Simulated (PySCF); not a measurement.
# The cost of calculations on C5H7NS2

C5H7NS2 (SMILES N#CC1SCCCS1) has 15 atoms, and is taken here as neutral and with spin multiplicity 1. An NMR calculation at the PBE0/6-31G level (94 basis functions) took 9.9 s in PySCF, on 1 thread of an Arm Neoverse V2. Every run below took under a minute.

Neighbour distances: C–S 1.82 to 1.83 Å, C–N 1.14 Å, C–C 1.43 to 1.52 Å, C–H 1.09 Å. NMR calculations, run with PySCF 2.14.0 (with in-house routines). Settings: density fitting. Hardware for each run: 1 thread of an Arm Neoverse V2.
- PW91 (pcSseg-1, 185 functions): 32 s; mean C shielding 128.3 ppm, mean H shielding 28.61 ppm, HOMO–LUMO gap 4.09 eV
- PBE0 (6-31G, 94 functions): 9.9 s; mean C shielding 154.0 ppm, mean H shielding 29.99 ppm, HOMO–LUMO gap 6.49 eV

No cost ratio is given, since the runs differ in settings.

Times are wall-clock times, each measured once on a shared host, where other jobs can slow it. Results belong to these settings; their convergence is not shown here.
